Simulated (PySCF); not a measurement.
The cost of calculations on C5H6NO2S

C5H6NO2S (SMILES C[n+]1csc(OC=O)c1) has 15 atoms, and is taken here with a charge of +1 and with spin multiplicity 1. An NMR calculation at the HSE06/pcSseg-1 level (190 basis functions) finished in 61 s in PySCF, on 1 thread of an Arm Neoverse V1. Every run below took under five minutes.

Neighbour distances include: C–S 1.69 to 1.74 Å, C–O 1.18 to 1.37 Å, C–N 1.32 to 1.44 Å, C–C 1.36 Å. NMR calculations, computed with PySCF 2.14.0 (with in-house routines). Settings: pcSseg-1 (190 functions); density fitting. Each one ran with 1 thread of an Arm Neoverse V1.

Method  Mean C shielding (ppm)  Mean H shielding (ppm)  HOMO–LUMO gap (eV)  Wall time  Notes
HSE06   55.1                    25.10                   5.02                61 s
PBE0    56.1                    25.09                   5.80                28 s       also field gradients

No ratio is drawn from the two times, since the runs differ in settings.

Times are wall-clock times, each measured once on a shared host, where other jobs can slow it. The results hold for the settings shown, and need not be converged.
